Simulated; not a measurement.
# SrAlSi: results and run times by method

The system is a crystal of composition SrAlSi. A run at the r²SCAN level (3 atoms, 22×22×17 k mesh) finished in 3.7 s, on one NVIDIA H100 GPU and 8 threads of an AMD EPYC 7R13 (Zen 3). Every run below took under ten seconds.

Cell: 3 atoms, space group P-6m2, edges of 4.250, 4.250 and 4.779 Å, angles of 90°, 90° and 120°, 24.92 Å³ per atom. Single points, computed with an electronic-structure code. Settings: no spin polarisation.

| Method | Basis | k mesh | Gap (eV) | Pressure (GPa) | Wall time | Hardware | Notes |
| --- | --- | --- | --- | --- | --- | --- | --- |
| PBE | PAW, 420 eV | 6×6×4 | none | 0.3 | 3.3 s | 1 thread, Arm Neoverse V1 | also forces and stress |
| PBEsol | PAW, 420 eV | 6×6×4 | none | −1.3 | 2.4 s | 1 thread, Arm Neoverse V1 | also forces and stress |
| r²SCAN | PAW, 500 eV | 22×22×17 | – | – | 3.7 s | 1 × NVIDIA H100 + 8 threads, AMD EPYC 7R13 (Zen 3) | also bands on a path and DOS |

No ratio to PBE is drawn for r²SCAN, since the runs differ in hardware and settings.

The r²SCAN run was launched with `dft run input.yaml --threads 8 --backend cuda --devices 1 --events-out ev --progress --plain --runs-dir out`.

Each time is the wall time of a single run, in some cases on a host shared with other jobs. The program was a development build of December 2026, and later builds may differ in speed. Results belong to these settings; their convergence is not shown here.
